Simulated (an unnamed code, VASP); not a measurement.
# SmCl2 at 2 levels of theory: results, times and hardware

The system is a crystal of composition SmCl2. A run at the r²SCAN+U level (3 atoms, 6×6×6 k mesh) took 7.1 min in VASP, with 1 MPI rank on an Intel Xeon Platinum 8488C (Sapphire Rapids).

Cell: 3 atoms, space group Fm-3m, edges of 4.931 Å, angles of 60°, 28.27 Å³ per atom. Single point with populations and fields on a grid, run with VASP 6.6.1. Settings: plane waves to 800 eV with PAW (Cl, Sm); a 6×6×6 k mesh; spin-polarised. r²SCAN+U (U = 2.89 eV on Sm) took 7.1 min with 1 MPI rank on an Intel Xeon Platinum 8488C (Sapphire Rapids). Result: gap 1.48 eV, pressure 0.0 GPa, net moment 6.00 μB.

The time of r²SCAN+U includes a first step with PBE, which took 2.8 min.

Another cell: 6 atoms, space group Fm-3m, edges of 5.050, 8.748 and 10.101 Å, angles of 30°, 60° and 54.7°, 30.36 Å³ per atom. Single point with forces, stress and populations, computed with the unnamed code. Settings: plane waves to 420 eV with PAW; a 5×5×5 k mesh; no spin polarisation; PBEsol+U (U = 3 eV on Sm). Result: gap 1.05 eV, pressure −4.2 GPa.

Each step of the r²SCAN+U run was launched with `mpirun -np 1 vasp_std > vasp.out`.

Times are wall-clock times, each measured once on a host shared with other jobs, which makes it rough. Gaps are read on the k mesh, which can miss the band edges. Some runs may not have reached the lowest state. Results belong to these settings; their convergence is not shown here.
